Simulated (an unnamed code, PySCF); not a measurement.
# C4H7N: results and run times by method

C4H7N has 12 atoms, and is taken here with a charge of +1 and with spin multiplicity 2. A run at the B2PLYP/cc-pVDZ level (105 basis functions) took 1.7 min in PySCF, on 1 thread of an Arm Neoverse V1. Every run below took under ten minutes.

Neighbour distances: C–N 1.26 to 1.44 Å, C–C 1.50 to 1.55 Å, C–H 1.08 to 1.09 Å. Single points, run with PySCF 2.14.0. Settings: unrestricted. Hardware for each run: 1 thread of an Arm Neoverse V1.

| Method | Basis | Energy (hartree) | Wall time | Notes |
| --- | --- | --- | --- | --- |
| HF | 3-21G (59 functions) | −208.50138 | 1.2 s |  |
| B3LYP | 6-31G* (84 functions) | −211.02220 | 71 s |  |
| ωB97M-V | cc-pVDZ (105 functions) | −210.92711 | 7.3 min |  |
| B2PLYP | cc-pVDZ (105 functions) | −210.79577 | 1.7 min | 5 frozen orbitals |

No ratio to HF/3-21G is drawn for B3LYP/6-31G*, ωB97M-V/cc-pVDZ or B2PLYP/cc-pVDZ, since the runs differ in settings. ⟨S²⟩ of the unrestricted determinant reaches 0.90, against 0.75 for a pure spin state.

Another geometry was used too. Neighbour distances: C–N 1.26 to 1.46 Å, C–C 1.50 to 1.54 Å, C–H 1.09 to 1.10 Å. Single points, run with the unnamed code. Each run used 4 threads of an Arm Neoverse V2.

| Method | Basis | Energy (hartree) | Notes |
| --- | --- | --- | --- |
| r²SCAN+rVV10 | aug-cc-pVDZ (178 functions) | −210.86402 | unrestricted |
| B97 | def2-mTZVPP (135 functions) | −211.01443 | restricted open-shell; density fitting; also forces |

The B2PLYP/cc-pVDZ run was launched with `OMP_NUM_THREADS=1 python job.py`.

Times are wall-clock times, each measured once on a shared host, where other jobs can slow it. The unnamed code was a development build of December 2026. Results belong to these settings; their convergence is not shown here.
